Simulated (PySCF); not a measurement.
# C4H7BrSi2: results and run times by method

C4H7BrSi2 (SMILES [SiH3]C1=CC=C[SiH]1Br) has 14 atoms, and is taken here as neutral and with spin multiplicity 1. A run at the PBE0/def2-SVP level (159 basis functions) took 9.5 s in PySCF, on 1 thread of an Arm Neoverse V2. Every run below took under a minute.

Neighbour distances include: Si–Br 2.23 Å, Si–C 1.88 to 1.89 Å, C–C 1.34 to 1.46 Å, Si–H 1.45 to 1.47 Å. Single point, run with PySCF 2.14.0 (with in-house routines). Settings: def2-SVP (159 functions); density fitting; continuum solvent, chloroform. PBE0 took 9.5 s on 1 thread of an Arm Neoverse V2. Result: energy −3308.45187 hartree, HOMO–LUMO gap 4.90 eV, dipole 2.48 D.

The geometry is the same as above. NMR calculation, run with PySCF 2.14.0 (with in-house routines). Settings: pcSseg-1 (192 functions); density fitting; continuum solvent, chloroform. KT3 took 19 s on 1 thread of an Arm Neoverse V2. Result: mean C shielding 46.5 ppm, mean H shielding 26.14 ppm, HOMO–LUMO gap 3.01 eV.

Each time is the wall time of a single run on a host shared with other jobs, which makes it rough. The results hold for the settings shown, and need not be converged.
